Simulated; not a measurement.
# Si5Se5: results and run times by method

Si5Se5 has 10 atoms, and is taken here as neutral and with spin multiplicity 1. A run at the MP2/def2-SVP level (250 basis functions) took 25 s, on 6 threads of an Intel Xeon at 2.5 GHz, building on an earlier run. Every run below took under five minutes.

Neighbour distances: Si–Se 2.29 to 2.53 Å, Si–Si 2.47 Å. Single points, run with an electronic-structure code. Settings: no search from other starts. Each run used 6 threads of an Intel Xeon at 2.5 GHz.

| Method | Basis | Energy (hartree) | Correlation energy (hartree) | HOMO–LUMO gap (eV) | Dipole (D) | Wall time | Notes |
| --- | --- | --- | --- | --- | --- | --- | --- |
| LDA | def2-TZVP (425 functions) | −13432.72157 | – | 1.28 | – | 12 s | started from an earlier run |
| PBE-D4 | def2-TZVP (425 functions) | −13453.02915 | – | 1.32 | 1.04 | 25 s | started from an earlier run; also forces |
| r²SCAN-D4 | def2-TZVP (425 functions) | −13455.31130 | – | 1.47 | – | 41 s | started from an earlier run |
| HF | STO-3G (135 functions) | −13295.99513 | – | 7.68 | – | 4.1 s |  |
| PBE0-D4 | def2-TZVP (425 functions) | −13453.50788 | – | 2.66 | – | 77 s | started from an earlier run |
| MP2 | def2-SVP (250 functions) | −13443.66900 | −1.61811 | – | – | 25 s | 70 frozen orbitals; started from an earlier run |

No ratio to PBE-D4/def2-TZVP is drawn for r²SCAN-D4/def2-TZVP, PBE0-D4/def2-TZVP or MP2/def2-SVP, since the runs differ in settings.

The MP2/def2-SVP run was launched with `dft run in.yaml --threads 6 --pin off --events-out ev --progress --plain --max-ram 7833MiB`.

Times are wall-clock times, each measured once on a host shared with other jobs, which makes it rough. The program was a development build of December 2026, and later builds may differ in speed. Results belong to these settings; their convergence is not shown here.
